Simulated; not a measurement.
# What r²SCAN and PBE0 cost for CH7ISi2

CH7ISi2 (SMILES [SiH3]C[SiH2]I) has 11 atoms, and is taken here as neutral and with spin multiplicity 3, which need not be its ground state. A run at the PBE0/def2-TZVPD level (245 basis functions) finished in 90 s, on 2 threads of an Arm Neoverse V1. Every run below took under five minutes.

Neighbour distances: Si–I 2.47 Å, Si–C 1.87 to 1.89 Å, Si–H 1.49 Å, C–H 1.10 to 1.11 Å. Single point, computed with an electronic-structure code. Settings: def2-TZVPD (245 functions); unrestricted; core potential. PBE0 took 90 s on 2 threads of an Arm Neoverse V1. Result: energy −918.60970 hartree.

Another geometry was used too. Neighbour distances: Si–I 2.48 Å, Si–C 1.89 to 1.90 Å, Si–H 1.46 Å, C–H 1.09 Å. Single point, computed with an electronic-structure code. Settings: def2-SVP (111 functions); unrestricted; no search from other starts; core potential. r²SCAN-D4 took 11 s on 2 threads of an Arm Neoverse V1. Result: energy −918.67309 hartree.

The PBE0/def2-TZVPD run was launched with `dft run input.yaml --threads 2 --pin off --max-ram 4350MiB --events-out events.jsonl --progress --plain --runs-dir runs`.

Times are wall-clock times, each measured once on a host shared with other jobs, which makes it rough. The times of the program are those of a development build of December 2026. Unless noted, its times include a search for a lower state from other starts. Results belong to these settings; their convergence is not shown here.
